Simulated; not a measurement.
# How long does r²SCAN take for C2H6BeFSi?

C2H6BeFSi has 11 atoms, and is taken here as neutral and with spin multiplicity 2. A run at the r²SCAN-D4/def2-SVP level (99 basis functions) took 3.6 s, on 2 threads of an Arm Neoverse V1. Every run below took under ten seconds.

Neighbour distances include: Si–F 1.61 Å, Si–C 1.86 Å, C–C 1.44 Å, Be–C 1.80 to 1.84 Å. Single points, run with an electronic-structure code. Settings: unrestricted. Each one ran with 2 threads of an Arm Neoverse V1.
- r²SCAN-D4 (def2-SVP, 99 functions; no search from other starts): 3.6 s; energy −483.51887 hartree
- HF (STO-3G, 35 functions): 0.20 s; energy −476.34322 hartree

No cost ratio is given, since the runs differ in settings.

The r²SCAN-D4/def2-SVP run was launched with `dft run input.yaml --threads 2 --pin off --max-ram 4350MiB --events-out events.jsonl --progress --plain --runs-dir runs`.

Times are wall-clock times, each measured once on a host shared with other jobs, which makes it rough. The times of the program are those of a development build of December 2026. Unless noted, its times include a search for a lower state from other starts. The results hold for the settings shown, and need not be converged.
